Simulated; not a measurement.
# The cost of calculations on CH3Ga

CH3Ga has 5 atoms, and is taken here with a charge of +1 and with spin multiplicity 2. A run at the CCSDT(Q)/cc-pVTZ level (115 basis functions) needed 17 s, on one NVIDIA H100 GPU and 2 threads of an AMD EPYC 7R13 (Zen 3). Every run below took under a minute.

Neighbour distances: Ga–C 1.77 Å, Ga–H 1.53 Å, C–H 1.08 Å. Single points, run with an electronic-structure code. Settings: unrestricted.

| Method | Basis | Energy (hartree) | Correlation energy (hartree) | Wall time | Hardware | Notes |
| --- | --- | --- | --- | --- | --- | --- |
| PBE | cc-pVTZ (115 functions) | −1964.09605 | – | 9.0 s | 1 × NVIDIA H100 + 2 threads, AMD EPYC 7R13 (Zen 3) |  |
| r²SCAN | cc-pVDZ (56 functions) | −1964.32795 | – | 6.5 s | 1 thread, AMD EPYC 7R13 (Zen 3) | also forces |
| HF | cc-pVTZ (115 functions) | −1962.59837 | – | 1.4 s | 1 thread, AMD EPYC 7R13 (Zen 3) |  |
| B3LYP | cc-pVTZ (115 functions) | −1964.50340 | – | 9.5 s | 1 × NVIDIA H100 + 2 threads, AMD EPYC 7R13 (Zen 3) |  |
| BHLYP | cc-pVTZ (115 functions) | −1964.40515 | – | 4.8 s | 1 × NVIDIA H100 + 2 threads, AMD EPYC 7R13 (Zen 3) |  |
| PBE0 | cc-pVDZ (56 functions) | −1964.06317 | – | 3.7 s | 1 thread, AMD EPYC 7R13 (Zen 3) | also forces |
| B2PLYP | cc-pVTZ (115 functions) | −1963.99654 | – | 6.5 s | 1 × NVIDIA H100 + 2 threads, AMD EPYC 7R13 (Zen 3) | 15 frozen orbitals |
| RPA@PBE | cc-pVTZ (115 functions) | −1962.94317 | −0.37630 | 14 s | 1 × NVIDIA H100 + 2 threads, AMD EPYC 7R13 (Zen 3) | 15 frozen orbitals |
| CCSD(T) | cc-pVTZ (115 functions) | −1962.82367 | −0.22528 | 15 s | 1 × NVIDIA H100 + 2 threads, AMD EPYC 7R13 (Zen 3) | 15 frozen orbitals; also forces |
| CCSDT(Q) | cc-pVTZ (115 functions) | −1962.82465 | −0.22626 | 17 s | 1 × NVIDIA H100 + 2 threads, AMD EPYC 7R13 (Zen 3) | 15 frozen orbitals |

No ratio to PBE/cc-pVTZ is drawn for the higher levels, because of different hardware or settings or searches for a lower state. CCSDT(Q)/cc-pVTZ lies 0.98 millihartree below CCSD(T)/cc-pVTZ. A busy host probably lengthened several of these runs.

Another geometry was used too. Neighbour distances: Ga–C 1.96 Å, Ga–H 1.60 Å, C–H 1.09 Å. Single points, computed with an electronic-structure code. Settings: cc-pVDZ (56 functions). Each one ran with 1 thread of an Arm Neoverse V2.

| Method | Energy (hartree) | Correlation energy (hartree) | Wall time | Notes |
| --- | --- | --- | --- | --- |
| PBE | −1963.98017 | – | 4.7 s | unrestricted |
| MP2 | −1962.63890 | −0.16503 | 2.4 s | 15 frozen orbitals; restricted open-shell; density fitting |

No ratio is drawn from the two times, since the runs differ in settings.

The CCSDT(Q)/cc-pVTZ run was launched with `dft run in.yaml --threads 2 --pin off --events-out ev --progress --plain --max-ram 24576MiB --backend cuda --devices 0, --max-vram 18GiB`.

Times are wall-clock times, each measured once on a shared host, where other jobs can slow it. Other jobs may have used the GPU too. The program was a development build of December 2026, and later builds may differ in speed. Unless noted, its times include a search for a lower state from other starts. Results belong to these settings; their convergence is not shown here.
